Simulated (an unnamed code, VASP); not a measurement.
# Timings for B8Si8C8P8: HSE06 and more

The system is an interface cell of composition B8Si8C8P8. A run at the HSE06 level (32 atoms, 4×3×1 k mesh) finished in 19 s in the unnamed code, on one NVIDIA H100 GPU and 4 threads of an AMD EPYC 7R13 (Zen 3).

Cell: 32 atoms, edges of 3.196, 4.520 and 25.036 Å, angles of 90°. Single points with forces, populations and analysis of states, run with the unnamed code. Settings: a 4×3×1 k mesh; no spin polarisation. Each one ran with one NVIDIA H100 GPU and 4 threads of an AMD EPYC 7R13 (Zen 3).

| Method | Basis | Gap (eV) | Largest force (eV/Å) | Wall time |
| --- | --- | --- | --- | --- |
| r²SCAN | PAW, 500 eV | 0.67 | 0.187 | 3.0 s |
| HSE06 | PAW, 420 eV | 1.16 | 0.124 | 19 s |

No cost ratio is given, since the runs differ in settings.

The cell is the same as above. Single point with forces, stress and fields on a grid, run with VASP 6.6.1. Settings: plane waves to 520 eV with PAW (B, C, P, Si); a 6×4×1 k mesh; no spin polarisation. PBEsol result: gap 0.33 eV, largest force 0.013 eV/Å.

The HSE06 run was launched with `dft run in.yaml --threads 4 --pin off --max-ram 42750MiB --runs-dir r --events-out ev --progress --plain --backend cuda --devices 0, --max-vram 37GiB`.

Each time is the wall time of a single run on a shared host, where other jobs can slow it. Other jobs may have used the GPU too. The unnamed code was a development build of December 2026, and later builds may differ in speed. Gaps lie between the cell's highest filled and lowest empty level on the k mesh. Results belong to these settings; their convergence is not shown here.
